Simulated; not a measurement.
# Timings for Ga7O12: PBE and r²SCAN

The system is a slab of composition Ga7O12. A run at the r²SCAN+rVV10 level (19 atoms, 9×9×1 k mesh) took 13 s, on one NVIDIA H100 GPU and 2 threads of an AMD EPYC 7R13 (Zen 3). Every run below took under five minutes.

Starting cell: 19 atoms, edges of 5.058, 5.058 and 27.463 Å, angles of 90°, 90° and 120°. Relaxation of the atoms, computed with an electronic-structure code. Further output: populations. Settings: plane waves to 420 eV with PAW (an earlier set); a 9×9×1 k mesh; spin-polarised. PBE took 1.8 min on one NVIDIA H100 GPU and 4 threads of an AMD EPYC 7R13 (Zen 3). Result: gap 0.21 eV, net moment 3.00 μB.

Another structure of this composition: 19 atoms, edges of 4.975, 4.975 and 24.675 Å, angles of 90°, 90° and 120°. Single point with forces, run with an electronic-structure code. Settings: plane waves to 500 eV with PAW (an earlier set); a 9×9×1 k mesh; no spin polarisation. r²SCAN+rVV10 took 13 s on one NVIDIA H100 GPU and 2 threads of an AMD EPYC 7R13 (Zen 3). Result: no gap, largest force 1.348 eV/Å.

The forces show that the atoms are well away from equilibrium.

Each time is the wall time of a single run on a shared host, where other jobs can slow it. Other jobs may have used the GPU too. The times of the program are those of a development build of December 2026. With spin, its times can include a search for a lower state. Gaps lie between the cell's highest filled and lowest empty level on the k mesh. The results hold for the settings shown, and need not be converged.
